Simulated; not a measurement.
# C2H6GaNO3 at 2 levels of theory: results, times and hardware

C2H6GaNO3 has 13 atoms, and is taken here as neutral and with spin multiplicity 1. A run at the r²SCAN-D4/def2-SVP level (146 basis functions) finished in 1.7 s, on 2 threads of an Intel Xeon 6975P-C (Granite Rapids). Every run below took under ten seconds.

Neighbour distances include: Ga–O 1.75 to 1.76 Å, Ga–C 2.42 Å, C–N 1.19 Å, C–C 1.32 Å. Single points, run with an electronic-structure code. Each run used 2 threads of an Intel Xeon 6975P-C (Granite Rapids).
- r²SCAN-D4 (def2-SVP, 146 functions; no search from other starts): 1.7 s; energy −2284.42678 hartree, HOMO–LUMO gap 4.77 eV
- HF (STO-3G, 54 functions): 0.34 s; energy −2254.36344 hartree

No ratio is drawn from the two times, since the runs differ in settings.

The r²SCAN-D4/def2-SVP run was launched with `dft run input.yaml --threads 2 --pin off --max-ram 6090MiB --events-out events.jsonl --progress --plain --runs-dir runs`.

Times are wall-clock times, each measured once on a host shared with other jobs, which makes it rough. The program was a development build of December 2026, and later builds may differ in speed. Unless noted, its times include a search for a lower state from other starts. Results belong to these settings; their convergence is not shown here.
